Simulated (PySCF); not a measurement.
# C5H8O4 at 2 levels of theory: results, times and hardware

C5H8O4 (SMILES CCOC(=O)C(=O)OC) has 17 atoms, and is taken here as neutral and with spin multiplicity 1. An NMR calculation at the PBE0/def2-SVP level (166 basis functions) finished in 28 s in PySCF, on 1 thread of an Arm Neoverse V1.

Neighbour distances: C–O 1.20 to 1.43 Å, C–C 1.52 to 1.54 Å, C–H 1.09 Å. NMR calculations, run with PySCF 2.14.0 (with in-house routines). Settings: density fitting. Hardware for each run: 1 thread of an Arm Neoverse V1.

| Method | Basis | Mean C shielding (ppm) | Mean H shielding (ppm) | HOMO–LUMO gap (eV) | Wall time | Notes |
| --- | --- | --- | --- | --- | --- | --- |
| OLYP | pcSseg-1 (193 functions) | 93.8 | 28.58 | 3.66 | 49 s |  |
| PBE0 | def2-SVP (166 functions) | 108.2 | 28.78 | 6.33 | 28 s | continuum solvent, cyclohexane |

No ratio is drawn from the two times, since the runs differ in settings.

Times are wall-clock times, each measured once on a host shared with other jobs, which makes it rough. Results belong to these settings; their convergence is not shown here.
